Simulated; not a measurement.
# What PBE and RPA@PBE cost for K6F5

K6F5 has 11 atoms, and is taken here with a charge of +1 and with spin multiplicity 1. A run at the RPA@PBE/def2-SVP level (214 basis functions) took 15 s, on 4 threads of an Arm Neoverse V2, building on an earlier run. Every run below took under a minute.

Neighbour distances: K–K 3.58 to 4.96 Å, K–F 2.40 to 2.66 Å. Single points, run with an electronic-structure code. Settings: no search from other starts; started from an earlier run. Each one ran with 4 threads of an Arm Neoverse V2.
- PBE-D4 (def2-SVP, 214 functions): 7.5 s; energy −4096.55734 hartree, HOMO–LUMO gap 4.53 eV
- r²SCAN-D4 (def2-TZVP, 353 functions): 25 s; energy −4099.01763 hartree, HOMO–LUMO gap 5.90 eV
- PBE0-D4 (def2-SVP, 214 functions): 12 s; energy −4096.84849 hartree, HOMO–LUMO gap 6.97 eV
- MP2 (def2-SVP, 214 functions; 35 frozen orbitals): 7.0 s; energy −4093.00139 hartree, correlation energy −1.30399 hartree
- RPA@PBE (def2-SVP, 214 functions; 35 frozen orbitals): 15 s; energy −4093.52185 hartree, correlation energy −1.90359 hartree

No ratio to PBE-D4/def2-SVP is drawn for the higher levels, because of different settings or a start from an earlier run.

The RPA@PBE/def2-SVP run was launched with `dft run in.yaml --threads 4 --pin off --events-out ev --progress --plain --max-ram 4787MiB`.

Each time is the wall time of a single run on a host shared with other jobs, which makes it rough. The program was a development build of December 2026, and later builds may differ in speed. The results hold for the settings shown, and need not be converged.
